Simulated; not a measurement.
# GaBNH3F at 2 levels of theory: results, times and hardware

GaBNH3F (SMILES B[NH+]=[Ga-2][F]) has 7 atoms, and is taken here with a charge of −1 and with spin multiplicity 3, which need not be its ground state. A run at the PBE0/def2-TZVPD level (195 basis functions) took 5.4 s, on 2 threads of an Intel Xeon 6975P-C (Granite Rapids). Every run below took under ten seconds.

Neighbour distances include: Ga–F 1.90 Å, Ga–N 2.00 Å, B–N 1.38 Å, N–H 1.02 Å. Single point, computed with an electronic-structure code. Settings: def2-TZVPD (195 functions); unrestricted. PBE0 took 5.4 s on 2 threads of an Intel Xeon 6975P-C (Granite Rapids). Result: energy −2105.77911 hartree.

Another geometry was used too. Neighbour distances include: Ga–F 1.98 Å, Ga–N 2.11 Å, B–N 1.37 Å, N–H 1.02 Å. Single point, computed with an electronic-structure code. Settings: def2-SVPD (125 functions); unrestricted; no search from other starts. r²SCAN-D4 took 2.2 s on 2 threads of an Intel Xeon 6975P-C (Granite Rapids). Result: energy −2105.68128 hartree.

The highest filled level lies above zero in at least one run, where the extra charge is then held only by the finite basis.

The PBE0/def2-TZVPD run was launched with `dft run input.yaml --threads 2 --pin off --max-ram 4350MiB --events-out events.jsonl --progress --plain --runs-dir runs`.

Times are wall-clock times, each measured once on a shared host, where other jobs can slow it. The program was a development build of December 2026, and later builds may differ in speed. Unless noted, its times include a search for a lower state from other starts. The results hold for the settings shown, and need not be converged.
